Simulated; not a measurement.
The cost of calculations on Ti2WIr

The system is a crystal of composition Ti2WIr. A relaxation of cell and atoms at the r²SCAN level (4 atoms, 14×14×14 k mesh) took 2.0 min, on 1 thread of an Arm Neoverse V1. Every run below took under five minutes.

Starting cell: 4 atoms, space group Fm-3m, edges of 4.413 Å, angles of 60°, 15.19 Å³ per atom. Relaxations of cell and atoms, run with an electronic-structure code. Settings: a 14×14×14 k mesh; no spin polarisation. Each run used 1 thread of an Arm Neoverse V1.

Method  Basis        Relaxed volume (Å³/atom)  Gap (eV)  Wall time
PBE     PAW, 420 eV  15.35                     none      52 s
r²SCAN  PAW, 500 eV  15.13                     none      2.0 min

No ratio is drawn from the two times, since the runs differ in settings.

The r²SCAN run was launched with:
    dft run input.yaml --threads 1 --pin off --max-ram 2560MiB --backend cpu --events-out ev --progress --plain --runs-dir out

Times are wall-clock times, each measured once on a host shared with other jobs, which makes it rough. The program was a development build of December 2026, and later builds may differ in speed. The results hold for the settings shown, and need not be converged.
